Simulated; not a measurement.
# C2H11NSiZn at 8 levels of theory: results, times and hardware

C2H11NSiZn has 16 atoms, and is taken here as neutral and with spin multiplicity 1. A run at the CCSD(T)/def2-TZVPP level needed 11 s, on one NVIDIA H100 GPU and 2 threads of an AMD EPYC 7R13 (Zen 3). Every run below took under a minute.

Neighbour distances include: Zn–N 2.05 Å, Zn–C 1.95 to 2.22 Å, Si–N 1.74 Å, Zn–H 1.85 Å. The geometry comes from a search for a transition state. Single points, run with an electronic-structure code. Settings: def2-TZVPP. Hardware for each run: one NVIDIA H100 GPU and 2 threads of an AMD EPYC 7R13 (Zen 3).

| Method | Energy (hartree) | Dipole (D) | Wall time | Notes |
| --- | --- | --- | --- | --- |
| PBE-D4 | −2205.90259 | 1.06 | 1.8 s | also forces |
| r²SCAN-D4 | −2206.38278 | 1.09 | 2.1 s | also forces |
| B3LYP-D4 | −2206.60478 | 1.07 | 1.9 s | also forces |
| PBE0-D4 | −2205.96870 | 1.09 | 1.9 s | also forces |
| ωB97M-V | −2206.28950 | 1.12 | 3.1 s | also forces |
| B2PLYP | −2206.06859 | – | 2.2 s |  |
| MP2 | −2204.92128 | – | 1.5 s |  |
| CCSD(T) | −2204.94164 | – | 11 s |  |

No ratio to PBE-D4 is drawn for the higher levels, because of different settings or a GPU on a shared host.

Times are wall-clock times, each measured once on a shared host, where other jobs can slow it. Other jobs may have used the GPU too. The times of the program are those of a development build of December 2026. Unless noted, its times include a search for a lower state from other starts. Results belong to these settings; their convergence is not shown here.
